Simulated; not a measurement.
# The cost of calculations on C4H7BO2

C4H7BO2 (SMILES BC1CC(C=O)O1) has 14 atoms, and is taken here as neutral and with spin multiplicity 1. A run at the CCSD(T)/def2-SVP level (133 basis functions) finished in 46 s, on 2 threads of an Arm Neoverse V2. Every run below took under a minute.

Neighbour distances include: C–O 1.21 to 1.46 Å, C–C 1.52 to 1.57 Å, B–C 1.54 Å, C–H 1.10 to 1.12 Å. Single points, run with an electronic-structure code. Hardware for each run: 2 threads of an Arm Neoverse V2.

| Method | Basis | Energy (hartree) | Correlation energy (hartree) | Wall time | Notes |
| --- | --- | --- | --- | --- | --- |
| MP2 | def2-TZVPP (315 functions) | −331.21445 | −1.21175 | 14 s | 7 frozen orbitals |
| CCSD(T) | def2-SVP (133 functions) | −330.68962 | −1.06893 | 46 s | 7 frozen orbitals |

No cost ratio is given, since the runs differ in settings.

Another geometry was used too. Neighbour distances include: C–O 1.20 to 1.45 Å, C–C 1.50 to 1.55 Å, B–C 1.57 Å, C–H 1.09 to 1.11 Å. Single point, run with an electronic-structure code. Settings: def2-SVP (133 functions); no search from other starts. r²SCAN-D4 took 3.3 s on 2 threads of an Arm Neoverse V2. Result: energy −331.40505 hartree, HOMO–LUMO gap 3.31 eV.

The CCSD(T)/def2-SVP run was launched with `dft run input.yaml --threads 2 --pin off --max-ram 5220MiB --events-out events.jsonl --progress --plain --runs-dir runs`.

Each time is the wall time of a single run on a shared host, where other jobs can slow it. The times of the program are those of a development build of December 2026. Unless noted, its times include a search for a lower state from other starts. Results belong to these settings; their convergence is not shown here.
